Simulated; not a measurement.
# Fe3N: results and run times by method

The system is a crystal of composition Fe3N. A run at the r²SCAN level (4 atoms, 10×10×12 k mesh) took 2.5 min, on 1 thread of an Arm Neoverse V1. Every run below took under five minutes.

Cell: 4 atoms, space group P4/mmm, edges of 3.729, 3.729 and 3.296 Å, angles of 90°, 11.45 Å³ per atom. Single points with forces, stress and populations, computed with an electronic-structure code. Settings: a 10×10×12 k mesh; spin-polarised. Each one ran with 1 thread of an Arm Neoverse V1.

| Method | Basis | Gap (eV) | Pressure (GPa) | Net moment (μB) | Wall time | Notes |
| --- | --- | --- | --- | --- | --- | --- |
| PBE | PAW, 420 eV | none | 0.0 | 7.06 | 2.1 min | also bands on a path, DOS, Bader charges and fields on a grid |
| r²SCAN | PAW, 500 eV | none | 3.3 | 8.16 | 2.5 min |  |

No cost ratio is given, since the runs differ in settings.

The r²SCAN run was launched with `dft run input.yaml --threads 1 --pin off --max-ram 2560MiB --backend cpu --events-out ev --progress --plain --runs-dir out`.

Times are wall-clock times, each measured once on a shared host, where other jobs can slow it. The times of the program are those of a development build of December 2026. With spin, its times can include a search for a lower state. Some runs may not have reached the lowest state. The results hold for the settings shown, and need not be converged.
